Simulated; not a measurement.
# C2H9InO at 3 levels of theory: results, times and hardware

C2H9InO has 13 atoms, and is taken here as neutral and with spin multiplicity 3, which need not be its ground state. A run at the PBE0-D4/def2-TZVP level (197 basis functions) took 9.5 s, on 4 threads of an Intel Xeon at 2.6 GHz. Every run below took under a minute.

Neighbour distances: In–O 2.37 Å, C–O 1.42 Å, In–H 1.74 Å, C–H 1.10 to 1.11 Å. Single points, run with an electronic-structure code. Settings: def2-TZVP (197 functions); unrestricted; no search from other starts; core potential. Each run used 4 threads of an Intel Xeon at 2.6 GHz.
- PBE-D4 (started from an earlier run): 3.4 s; energy −346.60944 hartree
- r²SCAN-D4 (started from an earlier run): 11 s; energy −346.78224 hartree
- PBE0-D4: 9.5 s; energy −346.61583 hartree

No ratio to PBE-D4 is drawn for r²SCAN-D4 or PBE0-D4, because of different settings or a start from an earlier run.

The PBE0-D4 run was launched with `dft run in.yaml --threads 4 --pin off --events-out ev --progress --plain --max-ram 3916MiB`.

Each time is the wall time of a single run on a host shared with other jobs, which makes it rough. The program was a development build of December 2026, and later builds may differ in speed. Results belong to these settings; their convergence is not shown here.
